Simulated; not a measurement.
# GaAlN2H2: results and run times by method

GaAlN2H2 (SMILES [NH]1[Al]2[NH][Ga]12) has 6 atoms, and is taken here as neutral and with spin multiplicity 3, which need not be its ground state. A run at the PBE0/def2-TZVPD level (189 basis functions) needed 8.1 s, on 2 threads of an Intel Xeon Platinum 8375C (Ice Lake). Every run below took under ten seconds.

Neighbour distances: Ga–Al 2.66 Å, Ga–N 1.95 Å, Al–N 1.79 Å, N–H 1.01 Å. Single point, computed with an electronic-structure code. Settings: def2-TZVPD (189 functions); unrestricted. PBE0 took 8.1 s on 2 threads of an Intel Xeon Platinum 8375C (Ice Lake). Result: energy −2277.55582 hartree.

Another geometry was used too. Neighbour distances: Ga–Al 2.64 Å, Ga–N 2.28 Å, Al–N 1.72 Å, N–H 1.02 Å. Single point, computed with an electronic-structure code. Settings: def2-SVP (88 functions); unrestricted; no search from other starts. r²SCAN-D4 took 2.2 s on 2 threads of an Intel Xeon Platinum 8375C (Ice Lake). Result: energy −2277.43222 hartree.

The PBE0/def2-TZVPD run was launched with `dft run input.yaml --threads 2 --pin off --max-ram 4350MiB --events-out events.jsonl --progress --plain --runs-dir runs`.

Each time is the wall time of a single run on a host shared with other jobs, which makes it rough. The program was a development build of December 2026, and later builds may differ in speed. Unless noted, its times include a search for a lower state from other starts. Results belong to these settings; their convergence is not shown here.
